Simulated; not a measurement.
How long does PBE0 take for TlH2?

TlH2 has 3 atoms, and is taken here with a charge of +1 and with spin multiplicity 3, which need not be its ground state. A run at the PBE0-D4/def2-TZVP level (62 basis functions) needed 0.45 s, on 4 threads of an Intel Xeon at 2.8 GHz.

Neighbour distances: Tl–H 1.80 Å. Single points, run with an electronic-structure code. Settings: def2-TZVP (62 functions); unrestricted; no search from other starts; core potential. Hardware for each run: 4 threads of an Intel Xeon at 2.8 GHz.

Method     Energy (hartree)  Wall time  Notes
PBE-D4     −173.31162        0.40 s     started from an earlier run
r²SCAN-D4  −173.36280        0.75 s     started from an earlier run
PBE0-D4    −173.27590        0.45 s

No ratio to PBE-D4 is drawn for r²SCAN-D4 or PBE0-D4, because of different settings or a start from an earlier run.

The PBE0-D4 run was launched with:
    dft run in.yaml --threads 4 --pin off --events-out ev --progress --plain --max-ram 3916MiB

Each time is the wall time of a single run on a shared host, where other jobs can slow it. The program was a development build of December 2026, and later builds may differ in speed. The results hold for the settings shown, and need not be converged.
